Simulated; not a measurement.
# C4H10AlCl: results and run times by method

C4H10AlCl (SMILES CC1(C)[CH2][AlH2-][Cl+]1) has 16 atoms, and is taken here as neutral and with spin multiplicity 1. A run at the r²SCAN-D4/def2-SVP level (142 basis functions) finished in 2.5 s, on 2 threads of an Intel Xeon Platinum 8488C (Sapphire Rapids). Every run below took under ten seconds.

Neighbour distances include: Al–Cl 2.26 Å, C–Cl 1.86 Å, Al–C 2.04 Å, C–C 1.51 to 1.52 Å. Single points, computed with an electronic-structure code. Each one ran with 2 threads of an Intel Xeon Platinum 8488C (Sapphire Rapids).
- r²SCAN-D4 (def2-SVP, 142 functions; no search from other starts): 2.5 s; energy −860.57999 hartree
- HF (STO-3G, 48 functions): 0.24 s; energy −849.06860 hartree

No ratio is drawn from the two times, since the runs differ in settings.

The r²SCAN-D4/def2-SVP run was launched with `dft run input.yaml --threads 2 --pin off --max-ram 4350MiB --events-out events.jsonl --progress --plain --runs-dir runs`.

Each time is the wall time of a single run on a shared host, where other jobs can slow it. The times of the program are those of a development build of December 2026. Unless noted, its times include a search for a lower state from other starts. Results belong to these settings; their convergence is not shown here.
